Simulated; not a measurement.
How long does r²SCAN take for NaNbCl6?

The system is a crystal of composition NaNbCl6. A relaxation of cell and atoms at the r²SCAN+rVV10 level (8 atoms, 4×4×4 k mesh) took 48 s, on 4 threads of an Arm Neoverse V1.

Starting cell: 8 atoms, space group R-3, edges of 6.935 Å, angles of 55.1°, 26.14 Å³ per atom. Relaxation of cell and atoms, run with an electronic-structure code. Settings: plane waves to 500 eV with PAW; a 4×4×4 k mesh; no spin polarisation. r²SCAN+rVV10 took 48 s on 4 threads of an Arm Neoverse V1. Result: relaxed volume 25.15 Å³/atom, gap 2.53 eV.

Starting cell: 8 atoms, space group P1, edges of 6.928, 7.004 and 7.101 Å, angles of 55°, 54.2° and 54.6°, 26.62 Å³ per atom. Relaxation of cell and atoms, run with an electronic-structure code. Further output: fields on a grid. Settings: plane waves to 420 eV with PAW; a 4×4×4 k mesh; no spin polarisation. PBEsol took 59 s on 4 threads of an Arm Neoverse V1. Result: relaxed volume 26.15 Å³/atom, gap 2.29 eV.

The r²SCAN+rVV10 run was launched with:
    dft run input.yaml --threads 4 --pin off --max-ram 4608MiB --backend cpu --events-out ev --progress --plain --runs-dir out

Each time is the wall time of a single run on a host shared with other jobs, which makes it rough. The times of the program are those of a development build of December 2026. Gaps are read on the k mesh, which can miss the band edges. Results belong to these settings; their convergence is not shown here.
